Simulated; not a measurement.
# What PBE and CCSD(T) cost for C2H6AlBO

C2H6AlBO has 11 atoms, and is taken here as neutral and with spin multiplicity 1. A run at the CCSD(T)/def2-TZVPP level (250 basis functions) finished in 1.9 min, on 4 threads of an Arm Neoverse V1. Every run below took under five minutes.

Neighbour distances include: Al–C 1.89 Å, C–O 1.57 Å, B–O 1.56 Å, C–C 1.50 Å. Single points, run with an electronic-structure code. Each run used 4 threads of an Arm Neoverse V1.

| Method | Basis | Energy (hartree) | Correlation energy (hartree) | HOMO–LUMO gap (eV) | Dipole (D) | Wall time | Notes |
| --- | --- | --- | --- | --- | --- | --- | --- |
| PBE-D4 | def2-TZVPP (250 functions) | −421.95874 | – | 3.79 | 0.85 | 2.6 s | also forces |
| r²SCAN-D4 | def2-TZVPP (250 functions) | −422.19007 | – | 4.25 | 0.85 | 5.5 s | also forces |
| PBE0-D4 | def2-TZVPP (250 functions) | −421.99499 | – | 5.55 | – | 2.9 s |  |
| ωB97M-V | def2-TZVPP (250 functions) | −422.22355 | – | 9.24 | 0.95 | 12 s | also forces |
| ωB97X-V | def2-TZVPP (250 functions) | −422.22358 | – | 9.61 | – | 8.0 s |  |
| B2PLYP | def2-TZVPP (250 functions) | −422.04675 | – | – | – | 5.5 s | 9 frozen orbitals |
| MP2 | def2-QZVPP (478 functions) | −421.50202 | −0.81937 | – | – | 23 s | 9 frozen orbitals |
| CCSD(T) | def2-TZVPP (250 functions) | −421.50507 | −0.83761 | – | – | 1.9 min | 9 frozen orbitals |

At the same numerical settings on the same kind of machine, r²SCAN-D4/def2-TZVPP took about 2.1 times as long as PBE-D4/def2-TZVPP, and ωB97M-V/def2-TZVPP about 4.4 times. No ratio to PBE-D4/def2-TZVPP is drawn for the other higher levels, since the runs differ in settings.

The CCSD(T)/def2-TZVPP run was launched with `dft run in.yaml --threads 4 --pin off --events-out ev --progress --plain --max-ram 10444MiB`.

Times are wall-clock times, each measured once on a shared host, where other jobs can slow it. The times of the program are those of a development build of December 2026. Unless noted, its times include a search for a lower state from other starts. Results belong to these settings; their convergence is not shown here.
